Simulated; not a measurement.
# The cost of calculations on CH3SSi

CH3SSi has 6 atoms, and is taken here as neutral and with spin multiplicity 2. A run at the CCSD(T)/def2-TZVPP level (157 basis functions) took 78 s, on 2 threads of an Arm Neoverse V1.

Neighbour distances: Si–S 2.17 Å, C–S 1.66 Å, Si–H 1.49 Å, C–H 1.10 Å. Single points, run with an electronic-structure code. Settings: def2-TZVPP (157 functions); unrestricted. Hardware for each run: 2 threads of an Arm Neoverse V1.
- PBE-D4: 4.5 s; energy −727.12204 hartree
- r²SCAN-D4: 8.0 s; energy −727.41363 hartree
- B3LYP-D4: 6.0 s; energy −727.53761 hartree
- PBE0-D4: 5.5 s; energy −727.18043 hartree
- ωB97M-V: 30 s; energy −727.41883 hartree
- CCSD(T) (11 frozen orbitals): 78 s; energy −726.47426 hartree, correlation energy −0.47998 hartree

No ratio to PBE-D4 is drawn for the higher levels, because of different settings or searches for a lower state. ⟨S²⟩ of the unrestricted determinant reaches 1.23, against 0.75 for a pure spin state. The T1 diagnostic reaches 0.059, so coupled cluster is less dependable here than usual.

The CCSD(T) run was launched with `dft run in.yaml --threads 2 --pin off --events-out ev --progress --plain --max-ram 4352MiB`.

Each time is the wall time of a single run on a shared host, where other jobs can slow it. The times of the program are those of a development build of December 2026. Unless noted, its times include a search for a lower state from other starts. Results belong to these settings; their convergence is not shown here.
